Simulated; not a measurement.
Timings for EuZnSi: PBE, r²SCAN and more

The system is a crystal of composition EuZnSi. A relaxation of cell and atoms at the r²SCAN level (6 atoms, 9×9×4 k mesh) finished in 57 s, on 8 threads of an Intel Xeon Platinum 8375C (Ice Lake). Every run below took under a minute.

Starting cell: 6 atoms, space group P6_3/mmc, edges of 4.316, 4.316 and 8.645 Å, angles of 90°, 90° and 120°, 23.25 Å³ per atom. Relaxations of cell and atoms, computed with an electronic-structure code. Further output: populations. Settings: a 9×9×4 k mesh; spin-polarised.

Method  Basis        Relaxed volume (Å³/atom)  Gap (eV)  Net moment (μB)  Wall time  Hardware                                         Notes
PBE     PAW, 420 eV  21.97                     none      14.04            8.6 s      8 threads, AMD EPYC 9R45 (Zen 5)
PBEsol  PAW, 420 eV  20.76                     none      14.00            21 s       8 threads, AMD EPYC 7R43 (Zen 3)
r²SCAN  PAW, 500 eV  22.00                     none      14.04            57 s       8 threads, Intel Xeon Platinum 8375C (Ice Lake)  also fields on a grid

No ratio to PBE is drawn for r²SCAN, since the runs differ in hardware and settings.

The r²SCAN run was launched with:
    dft run input.yaml --threads 8 --pin off --max-ram 14336MiB --backend cpu --events-out ev --progress --plain --runs-dir out

Each time is the wall time of a single run on a host shared with other jobs, which makes it rough. The program was a development build of December 2026, and later builds may differ in speed. Some runs may not have reached the lowest state. The results hold for the settings shown, and need not be converged.
